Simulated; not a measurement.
# The cost of calculations on C2H8BNSn

C2H8BNSn has 13 atoms, and is taken here as neutral and with spin multiplicity 1. A run at the CCSD(T)/def2-TZVPP level (286 basis functions) finished in 15 s, on one NVIDIA H100 GPU and 2 threads of an AMD EPYC 7R13 (Zen 3). Every run below took under a minute.

Neighbour distances include: Sn–N 2.07 Å, Sn–C 2.16 Å, B–Sn 2.58 Å, C–C 1.52 Å. Single points, run with an electronic-structure code. Settings: core potential. Hardware for each run: one NVIDIA H100 GPU and 2 threads of an AMD EPYC 7R13 (Zen 3).

| Method | Basis | Energy (hartree) | Correlation energy (hartree) | HOMO–LUMO gap (eV) | Dipole (D) | Wall time | Notes |
| --- | --- | --- | --- | --- | --- | --- | --- |
| PBE-D4 | def2-TZVPP (286 functions) | −374.77809 | – | 4.52 | 1.00 | 11 s | also forces |
| r²SCAN-D4 | def2-TZVPP (286 functions) | −374.98171 | – | 5.01 | 1.01 | 8.5 s | also forces |
| B3LYP-D4 | def2-TZVPP (286 functions) | −375.09895 | – | 5.96 | 1.03 | 10 s | also forces |
| PBE0-D4 | def2-TZVPP (286 functions) | −374.81240 | – | 6.37 | – | 9.0 s |  |
| ωB97X-V | def2-TZVPP (286 functions) | −374.93601 | – | 10.38 | – | 11 s |  |
| B2PLYP | def2-TZVPP (286 functions) | −374.63984 | – | – | – | 6.5 s | 8 frozen orbitals |
| MP2 | def2-QZVPP (550 functions) | −374.19667 | −1.24556 | – | – | 9.5 s | 8 frozen orbitals |
| CCSD(T) | def2-TZVPP (286 functions) | −374.00642 | −1.06489 | – | – | 15 s | 8 frozen orbitals |

No ratio to PBE-D4/def2-TZVPP is drawn for the higher levels, because of different settings or a GPU on a shared host.

The CCSD(T)/def2-TZVPP run was launched with `dft run in.yaml --threads 2 --pin off --events-out ev --progress --plain --max-ram 32768MiB --backend cuda --devices 0, --max-vram 18GiB`.

Each time is the wall time of a single run on a shared host, where other jobs can slow it. Other jobs may have used the GPU too. The program was a development build of December 2026, and later builds may differ in speed. Unless noted, its times include a search for a lower state from other starts. Results belong to these settings; their convergence is not shown here.
